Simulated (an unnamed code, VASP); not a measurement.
# SrCaI4 at 2 levels of theory: results, times and hardware

The system is a crystal of composition SrCaI4. A relaxation of cell and atoms at the r²SCAN+rVV10 level (6 atoms, 4×4×4 k mesh) needed 94 min in VASP, with 1 MPI rank on an Intel Xeon.

Starting cell: 6 atoms, space group I-4, edges of 6.782 Å, angles of 110.7°, 110.7° and 107.1°, 39.97 Å³ per atom. Relaxation of cell and atoms, computed with VASP 6.6.1. Settings: plane waves to 550 eV with PAW (Ca_sv, I, Sr_sv); a 4×4×4 k mesh; no spin polarisation. r²SCAN+rVV10 took 94 min with 1 MPI rank on an Intel Xeon. Result: relaxed volume 41.21 Å³/atom, gap 3.07 eV.

The time of r²SCAN+rVV10 includes a first relaxation with PBE, which took 47 min.

Starting cell: 6 atoms, space group P1, edges of 6.784, 6.697 and 6.713 Å, angles of 109.9°, 111.1° and 107.1°, 39.28 Å³ per atom. Relaxation of cell and atoms, run with the unnamed code. Further output: fields on a grid. Settings: plane waves to 420 eV with PAW; a 4×4×4 k mesh; no spin polarisation. PBEsol result: relaxed volume 45.77 Å³/atom, gap 3.56 eV.

Each step of the r²SCAN+rVV10 run was launched with `mpirun -np 1 vasp_std > vasp.out`.

Each time is the wall time of a single run on a shared host, where other jobs can slow it. The unnamed code was a development build of December 2026. Gaps are read on the k mesh, which can miss the band edges. Results belong to these settings; their convergence is not shown here.
